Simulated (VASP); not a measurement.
The cost of calculations on Ta2NCl2

The system is a slab of composition Ta2NCl2. A run at the r²SCAN level (5 atoms, 15×15×1 k mesh) took 19 min in VASP, with 1 MPI rank on an AMD EPYC (Zen 5).

Cell: 5 atoms, edges of 3.084, 3.084 and 36.202 Å, angles of 90°, 90° and 120°. Single points with forces and stress, run with VASP 6.6.1. Settings: a 15×15×1 k mesh; no spin polarisation.

Method      Basis                       Gap (eV)  Largest force (eV/Å)  Wall time  Hardware
PBE-D3(BJ)  PAW (Cl, N, Ta_pv), 520 eV  none      0.023                 4.3 min    1 MPI rank, Intel Xeon 6975P-C (Granite Rapids)
r²SCAN      PAW (Cl, N, Ta_pv), 580 eV  none      0.274                 19 min     1 MPI rank, AMD EPYC (Zen 5)

No ratio is drawn from the two times, since the runs differ in hardware and settings. The time of r²SCAN includes a first step with PBE, which took 3.9 min.

Each step of the r²SCAN run was launched with:
    mpirun -np 1 vasp_std > vasp.out

Times are wall-clock times, each measured once on a host shared with other jobs, which makes it rough. Results belong to these settings; their convergence is not shown here.
